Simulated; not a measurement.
# What PBE and CCSD(T) cost for C2H5ClF2Si

C2H5ClF2Si (SMILES FC([SiH3])C(F)Cl) has 11 atoms, and is taken here as neutral and with spin multiplicity 1. A run at the CCSD(T)/def2-TZVPP level (278 basis functions) finished in 5.8 min, on 4 threads of an Arm Neoverse V1. Every run below took under ten minutes.

Neighbour distances include: C–Cl 1.77 Å, Si–C 1.92 Å, C–F 1.36 to 1.38 Å, C–C 1.51 Å. Single points, computed with an electronic-structure code. Hardware for each run: 4 threads of an Arm Neoverse V1.

| Method | Basis | Energy (hartree) | Correlation energy (hartree) | HOMO–LUMO gap (eV) | Dipole (D) | Wall time | Notes |
| --- | --- | --- | --- | --- | --- | --- | --- |
| PBE-D4 | def2-TZVPP (278 functions) | −1028.09512 | – | 6.37 | 2.59 | 3.4 s | also forces |
| r²SCAN-D4 | def2-TZVPP (278 functions) | −1028.53569 | – | 6.97 | 2.76 | 7.0 s | also forces |
| B3LYP-D4 | def2-TZVPP (278 functions) | −1028.77324 | – | 8.38 | 2.81 | 7.0 s | also forces |
| PBE0-D4 | def2-TZVPP (278 functions) | −1028.16810 | – | 8.86 | – | 4.6 s |  |
| ωB97X-V | def2-TZVPP (278 functions) | −1028.52019 | – | 13.35 | – | 10 s |  |
| B2PLYP | def2-TZVPP (278 functions) | −1028.28891 | – | – | – | 8.0 s | 14 frozen orbitals |
| MP2 | def2-QZVPP (518 functions) | −1027.35275 | −1.24494 | – | – | 31 s | 14 frozen orbitals |
| CCSD(T) | def2-TZVPP (278 functions) | −1027.31388 | −1.23987 | – | – | 5.8 min | 14 frozen orbitals |

With matching settings and hardware, r²SCAN-D4/def2-TZVPP took about 2.1 times as long as PBE-D4/def2-TZVPP, and B3LYP-D4/def2-TZVPP about 2.1 times. No ratio to PBE-D4/def2-TZVPP is drawn for the other higher levels, since the runs differ in settings.

The CCSD(T)/def2-TZVPP run was launched with `dft run in.yaml --threads 4 --pin off --events-out ev --progress --plain --max-ram 10444MiB`.

Each time is the wall time of a single run on a host shared with other jobs, which makes it rough. The program was a development build of December 2026, and later builds may differ in speed. Unless noted, its times include a search for a lower state from other starts. The results hold for the settings shown, and need not be converged.
